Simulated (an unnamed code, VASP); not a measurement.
H2O: results and run times by method

The system is a crystal of composition H2O. A run at the HSE06 level (3 atoms, 5×5×5 k mesh) took 2.4 min in VASP, with 1 MPI rank on an AMD EPYC 7R13 (Zen 3).

Cell: 3 atoms, space group Fm-3m, edges of 2.905 Å, angles of 60°, 5.78 Å³ per atom. Single point with fields on a grid, run with VASP 6.6.1. Settings: plane waves to 520 eV with PAW (H, O); a 5×5×5 k mesh; no spin polarisation. HSE06 took 2.4 min with 1 MPI rank on an AMD EPYC 7R13 (Zen 3). Result: gap 1.42 eV, pressure −43.1 GPa.

The time of HSE06 includes a first step with PBE, which took 4.0 s. A busy host probably lengthened the run of HSE06.

Another cell: 3 atoms, space group Fm-3m, edges of 2.987 Å, angles of 60°, 6.28 Å³ per atom. Single point, computed with VASP 6.6.1. Settings: plane waves to 660 eV with PAW (H, O); a 10×10×10 k mesh; no spin polarisation. r²SCAN took 51 s with 1 MPI rank on an AMD EPYC 7R13 (Zen 3). Result: gap 0.25 eV, pressure −40.9 GPa.

The time of r²SCAN includes a first step with PBE, which took 10 s.

Another cell: 3 atoms, space group Fm-3m, edges of 3.430 Å, angles of 60°, 9.51 Å³ per atom. Single point with forces and stress, run with the unnamed code. Settings: plane waves to 420 eV with PAW; a 16×16×16 k mesh; no spin polarisation; PBE-D3(BJ). Result: no gap, pressure −31.9 GPa.

Each step of the HSE06 run was launched with:
    mpirun -np 1 vasp_std > vasp.out

Each time is the wall time of a single run on a shared host, where other jobs can slow it. Gaps are read on the k mesh, which can miss the band edges. Results belong to these settings; their convergence is not shown here.
